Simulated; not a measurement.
# C2H8GeO: results and run times by method

C2H8GeO (SMILES CO[CH2][GeH3]) has 12 atoms, and is taken here as neutral and with spin multiplicity 3, which need not be its ground state. A run at the r²SCAN-D3(BJ)/6-31G* level (90 basis functions) needed 11 s, on 4 threads of an Arm Neoverse V2. Every run below took under a minute.

Neighbour distances: Ge–C 1.97 Å, C–O 1.40 Å, Ge–H 1.54 Å, C–H 1.09 to 1.10 Å. Single point, run with an electronic-structure code. Settings: 6-31G* (90 functions); restricted open-shell. BLYP took 19 s on 4 threads of an Arm Neoverse V2. Result: energy −2232.64353 hartree.

Another geometry was used too. Neighbour distances: Ge–C 2.07 Å, C–O 1.39 to 1.40 Å, Ge–H 1.49 to 1.85 Å, C–H 1.01 to 1.29 Å. The geometry need not be a minimum. Single point with forces, run with an electronic-structure code. Settings: 6-31G* (90 functions); unrestricted. r²SCAN-D3(BJ) took 11 s on 4 threads of an Arm Neoverse V2. Result: energy −2232.53888 hartree, dipole 2.61 D.

The r²SCAN-D3(BJ) run was launched with `dft run in.yaml --threads 4 --pin off --events-out ev --progress --plain --max-ram 10444MiB`.

Times are wall-clock times, each measured once on a host shared with other jobs, which makes it rough. The times of the program are those of a development build of December 2026. Unless noted, its times include a search for a lower state from other starts. Results belong to these settings; their convergence is not shown here.
